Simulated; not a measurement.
# How long does CCSD(T) take for C3H10SeSi2?

C3H10SeSi2 (SMILES C=CC[SiH2][Se][SiH3]) has 16 atoms, and is taken here as neutral and with spin multiplicity 1. A run at the CCSD(T)/def2-SVP level (160 basis functions) needed 52 s, on 4 threads of an Arm Neoverse V1. Every run below took under a minute.

Neighbour distances include: Si–Se 2.30 to 2.31 Å, Si–C 1.90 Å, C–C 1.34 to 1.50 Å, Si–H 1.49 Å. Single points, computed with an electronic-structure code. Each one ran with 4 threads of an Arm Neoverse V1.
- MP2 (def2-TZVPP, 365 functions; 22 frozen orbitals): 15 s; energy −3098.25990 hartree, correlation energy −1.02358 hartree
- CCSD(T) (def2-SVP, 160 functions; 22 frozen orbitals): 52 s; energy −3097.55290 hartree, correlation energy −0.95066 hartree

No ratio is drawn from the two times, since the runs differ in settings.

Another geometry was used too. Neighbour distances include: Si–Se 2.28 to 2.30 Å, Si–C 1.91 Å, C–C 1.32 to 1.49 Å, Si–H 1.45 to 1.46 Å. Single point, run with an electronic-structure code. Settings: def2-SVP (160 functions); no search from other starts. r²SCAN-D4 took 2.9 s on 4 threads of an Arm Neoverse V1. Result: energy −3100.20026 hartree.

The CCSD(T)/def2-SVP run was launched with `dft run input.yaml --threads 4 --pin off --max-ram 7830MiB --events-out events.jsonl --progress --plain --runs-dir runs`.

Each time is the wall time of a single run on a shared host, where other jobs can slow it. The times of the program are those of a development build of December 2026. Unless noted, its times include a search for a lower state from other starts. Results belong to these settings; their convergence is not shown here.
